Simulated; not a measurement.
The cost of calculations on Si3H8O

Si3H8O (SMILES O[SiH]([SiH3])[SiH3]) has 12 atoms, and is taken here as neutral and with spin multiplicity 3, which need not be its ground state. A run at the MP2/ANO-RCC-VTZP level (244 basis functions) needed 25 s, on 4 threads of an Arm Neoverse V2. Every run below took under five minutes.

Neighbour distances: Si–Si 2.34 to 2.35 Å, Si–O 1.66 Å, Si–H 1.49 to 1.50 Å, O–H 0.96 Å. Single points, computed with an electronic-structure code. Settings: unrestricted. Each one ran with 4 threads of an Arm Neoverse V2.

Method   Basis                         Energy (hartree)  Correlation energy (hartree)  Wall time  Notes
PBE0-DH  pcseg-2 (244 functions)       −947.90233        –                             2.1 min    16 frozen orbitals; also forces
MP2      ANO-RCC-VTZP (244 functions)  −948.72321        −0.62315                      25 s       16 frozen orbitals

No ratio is drawn from the two times, since the runs differ in settings.

The MP2/ANO-RCC-VTZP run was launched with:
    dft run in.yaml --threads 4 --pin off --events-out ev --progress --plain --max-ram 10444MiB

Times are wall-clock times, each measured once on a host shared with other jobs, which makes it rough. The times of the program are those of a development build of December 2026. Unless noted, its times include a search for a lower state from other starts. The results hold for the settings shown, and need not be converged.
